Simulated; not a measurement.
# The cost of calculations on Al2Si

The system is a crystal of composition Al2Si. A relaxation of cell and atoms at the r²SCAN level (6 atoms, 6×6×6 k mesh) took 32 s, on 1 thread of an Intel Xeon 6975P-C (Granite Rapids). Every run below took under five minutes.

Starting cell: 6 atoms, space group Fddd, edges of 5.571, 4.679 and 4.350 Å, angles of 76.1°, 54.6° and 49.3°, 11.38 Å³ per atom. Relaxation of cell and atoms, computed with an electronic-structure code. Settings: plane waves to 500 eV with PAW; a 6×6×6 k mesh; no spin polarisation. r²SCAN took 32 s on 1 thread of an Intel Xeon 6975P-C (Granite Rapids). Result: relaxed volume 15.34 Å³/atom, no gap.

Starting cell: 6 atoms, space group Fddd, edges of 6.214, 5.258 and 4.781 Å, angles of 76.3°, 55.3° and 48.4°, 15.57 Å³ per atom. Relaxation of cell and atoms, run with an electronic-structure code. Settings: plane waves to 420 eV with PAW; a 10×10×10 k mesh; no spin polarisation. PBEsol took 2.5 min on 1 thread of an Intel Xeon Platinum 8259CL (Cascade Lake). Result: relaxed volume 15.57 Å³/atom, no gap.

The r²SCAN run was launched with `dft run input.yaml --threads 1 --pin off --max-ram 2560MiB --backend cpu --events-out ev --progress --plain --runs-dir out`.

Times are wall-clock times, each measured once on a shared host, where other jobs can slow it. The times of the program are those of a development build of December 2026. Results belong to these settings; their convergence is not shown here.
